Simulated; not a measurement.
# What LDA and CCSD(T) cost for Si2H5SOF

Si2H5SOF (SMILES O[SiH2]S[SiH2]F) has 10 atoms, and is taken here as neutral and with spin multiplicity 1. A run at the CCSD(T)/def2-TZVPP level (258 basis functions) finished in 2.6 min, on 4 threads of an Arm Neoverse V1. Every run below took under five minutes.

Neighbour distances include: Si–S 2.12 to 2.14 Å, Si–F 1.60 Å, Si–O 1.64 Å, Si–H 1.48 Å. Single points, run with an electronic-structure code. Hardware for each run: 4 threads of an Arm Neoverse V1.

| Method | Basis | Energy (hartree) | Correlation energy (hartree) | HOMO–LUMO gap (eV) | Dipole (D) | Wall time | Notes |
| --- | --- | --- | --- | --- | --- | --- | --- |
| LDA | def2-TZVPP (258 functions) | −1150.63988 | – | 5.61 | – | 1.4 s |  |
| revPBE-D4 | def2-TZVPP (258 functions) | −1155.29486 | – | 5.82 | – | 2.2 s |  |
| B97M-V | def2-TZVPP (258 functions) | −1155.22482 | – | 6.39 | – | 9.5 s |  |
| r²SCAN-D4 | def2-TZVPP (258 functions) | −1155.37949 | – | 6.43 | 2.01 | 5.5 s | also forces |
| HSE06-D4 | def2-TZVPP (258 functions) | −1154.95057 | – | 7.07 | – | 3.7 s |  |
| PBE0-D4 | def2-TZVPP (258 functions) | −1154.97913 | – | 7.84 | – | 3.5 s |  |
| r²SCAN0-D4 | def2-TZVPP (258 functions) | −1155.34464 | – | 8.27 | – | 6.0 s |  |
| PBE-QIDH | def2-TZVPP (258 functions) | −1154.70076 | – | – | – | 6.0 s | 17 frozen orbitals |
| MP2 | def2-QZVPP (474 functions) | −1153.93204 | −0.98998 | – | – | 21 s | 17 frozen orbitals |
| RPA@PBE | def2-TZVPP (258 functions) | −1154.32335 | −1.49327 | – | – | 4.9 s | 17 frozen orbitals |
| CCSD(T) | def2-TZVPP (258 functions) | −1153.89226 | −0.98866 | – | – | 2.6 min | 17 frozen orbitals |

On like hardware and at like settings, PBE-QIDH/def2-TZVPP took about 4.3 times as long as LDA/def2-TZVPP, RPA@PBE/def2-TZVPP about 3.5 times and CCSD(T)/def2-TZVPP about 110 times. No ratio to LDA/def2-TZVPP is drawn for r²SCAN-D4/def2-TZVPP or MP2/def2-QZVPP, since the runs differ in settings.

The CCSD(T)/def2-TZVPP run was launched with `dft run in.yaml --threads 4 --pin off --events-out ev --progress --plain --max-ram 10444MiB`.

Times are wall-clock times, each measured once on a shared host, where other jobs can slow it. The program was a development build of December 2026, and later builds may differ in speed. Unless noted, its times include a search for a lower state from other starts. Results belong to these settings; their convergence is not shown here.
